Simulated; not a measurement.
# Timings for C2H7B: PBE, RPA@HF and more

C2H7B has 10 atoms, and is taken here with a charge of +1 and with spin multiplicity 2. A run at the RPA@HF/6-31G* level (56 basis functions) took 1.4 s, on 4 threads of an AMD EPYC 7R43 (Zen 3). Every run below took under ten seconds.

Neighbour distances: B–C 1.56 Å, C–H 1.10 to 1.11 Å, B–H 1.21 Å. Single points, run with an electronic-structure code. Settings: no search from other starts. Each run used 4 threads of an AMD EPYC 7R43 (Zen 3).

| Method | Basis | Energy (hartree) | Correlation energy (hartree) | Wall time | Notes |
| --- | --- | --- | --- | --- | --- |
| PBE-D4 | def2-TZVP (135 functions) | −104.74933 | – | 2.2 s | unrestricted; started from an earlier run |
| r²SCAN-D4 | def2-TZVP (135 functions) | −104.83733 | – | 3.6 s | unrestricted; started from an earlier run |
| PBE0-D4 | def2-TZVP (135 functions) | −104.76399 | – | 3.6 s | unrestricted; started from an earlier run |
| RPA@HF | 6-31G* (56 functions) | −104.49379 | −0.40985 | 1.4 s | 3 frozen orbitals; restricted open-shell |

No ratio to PBE-D4/def2-TZVP is drawn for r²SCAN-D4/def2-TZVP, PBE0-D4/def2-TZVP or RPA@HF/6-31G*, because of different settings or a start from an earlier run.

The RPA@HF/6-31G* run was launched with `dft run in.yaml --threads 4 --pin off --events-out ev --progress --plain --max-ram 3916MiB`.

Times are wall-clock times, each measured once on a host shared with other jobs, which makes it rough. The program was a development build of December 2026, and later builds may differ in speed. Results belong to these settings; their convergence is not shown here.
